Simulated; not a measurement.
# Li31VCl32 at 2 levels of theory: results, times and hardware

The system is a supercell of composition Li31VCl32 with a charge of +1 per cell. A run at the HSE06 level (64 atoms, 1×1×1 shifted k mesh) needed 20 s, on one NVIDIA GB200 GPU and 8 threads of an Arm Neoverse V2. Every run below took under a minute.

Cell: 64 atoms, edges of 10.133 Å, angles of 90°, 16.26 Å³ per atom. Single point with forces, populations and analysis of states, run with an electronic-structure code. Settings: plane waves to 420 eV with PAW; a 1×1×1 shifted k mesh; spin-polarised; symmetry off. HSE06 took 20 s on one NVIDIA GB200 GPU and 8 threads of an Arm Neoverse V2. Result: largest force 0.233 eV/Å.

At one k point in this cell, the results of HSE06 may be off.

Starting cell: 64 atoms, edges of 10.133 Å, angles of 90°, 16.26 Å³ per atom. Its atoms' positions may differ from those above. Relaxation of the atoms, run with an electronic-structure code. Further output: populations. Settings: plane waves to 420 eV with PAW; a 1×1×1 shifted k mesh; spin-polarised; symmetry off. PBEsol took 3.7 s on one NVIDIA GB200 GPU and 8 threads of an Arm Neoverse V2. Result: gap 1.73 eV, net moment 3.00 μB.

The HSE06 run was launched with `dft run in.yaml --threads 8 --pin off --max-ram 118750MiB --runs-dir r --events-out ev --progress --plain --backend cuda --devices 0, --max-vram 170GiB`.

Times are wall-clock times, each measured once on a shared host, where other jobs can slow it. Other jobs may have used the GPU too. The program was a development build of December 2026, and later builds may differ in speed. With spin, its times can include a search for a lower state. Gaps lie between the cell's highest filled and lowest empty level on the k mesh. The results hold for the settings shown, and need not be converged.
